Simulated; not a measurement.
# Timings for Li63TiO32: PBEsol and HSE06

The system is a supercell of composition Li63TiO32 with a charge of +1 per cell. A run at the HSE06 level (96 atoms, 1×1×1 shifted k mesh) finished in 4.6 min, on 7 threads of an Arm Neoverse V2. Every run below took under five minutes.

Starting cell: 96 atoms, edges of 9.160 Å, angles of 90°, 8.01 Å³ per atom. Relaxation of the atoms, computed with an electronic-structure code. Further output: populations. Settings: plane waves to 420 eV with PAW; a 1×1×1 shifted k mesh; spin-polarised; symmetry off. PBEsol took 7.2 s on one NVIDIA GB200 GPU and 8 threads of an Arm Neoverse V2. Result: gap 0.52 eV, net moment 2.00 μB.

Cell: 96 atoms, edges of 9.160 Å, angles of 90°, 8.01 Å³ per atom. Its atoms' positions may differ from those above. Single point with forces, populations and analysis of states, computed with an electronic-structure code. Settings: plane waves to 420 eV with PAW; a 1×1×1 shifted k mesh; no spin polarisation; symmetry off. HSE06 took 4.6 min on 7 threads of an Arm Neoverse V2. Result: gap 2.20 eV, largest force 0.429 eV/Å.

The HSE06 run was launched with `dft run in.yaml --threads 7 --pin off --max-ram 13300MiB --runs-dir r --events-out ev --progress --plain`.

Times are wall-clock times, each measured once on a host shared with other jobs, which makes it rough. Other jobs may have used the GPU too. The program was a development build of December 2026, and later builds may differ in speed. With spin, its times can include a search for a lower state. Gaps lie between the cell's highest filled and lowest empty level on the k mesh. The results hold for the settings shown, and need not be converged.
